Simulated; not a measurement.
# Timings for Mg3ZnTe4: PBE and r²SCAN

The system is a crystal of composition Mg3ZnTe4. A run at the r²SCAN level (8 atoms, 6×6×6 k mesh) needed 22 s, on 2 threads of an AMD EPYC 7R13 (Zen 3). Every run below took under five minutes.

Cell: 8 atoms, space group I4/mmm, edges of 7.226 Å, angles of 131.8°, 131.8° and 70.6°, 25.69 Å³ per atom. Single points with forces, stress and bands on a path, computed with an electronic-structure code. Settings: a 6×6×6 k mesh; no spin polarisation. Hardware for each run: 2 threads of an AMD EPYC 7R13 (Zen 3).
- PBE (plane waves to 420 eV with PAW; also fields on a grid): 20 s; no gap, pressure 0.8 GPa, largest force 0.049 eV/Å
- r²SCAN (plane waves to 500 eV with PAW): 22 s; no gap, pressure 0.0 GPa, largest force 0.005 eV/Å

No cost ratio is given, since the runs differ in settings.

Starting cell: 8 atoms, space group I4/mmm, edges of 7.276 Å, angles of 132°, 132° and 70.3°, 26.09 Å³ per atom. Relaxation of cell and atoms, run with an electronic-structure code. Settings: plane waves to 500 eV with PAW; a 6×6×6 k mesh; no spin polarisation. r²SCAN took 70 s on 2 threads of an AMD EPYC 7R13 (Zen 3). Result: relaxed volume 25.69 Å³/atom, no gap.

The r²SCAN (single point) run was launched with `dft run input.yaml --threads 2 --pin off --max-ram 29491MiB --backend cpu --events-out ev --progress --plain --runs-dir out`.

Times are wall-clock times, each measured once on a shared host, where other jobs can slow it. The program was a development build of December 2026, and later builds may differ in speed. The results hold for the settings shown, and need not be converged.
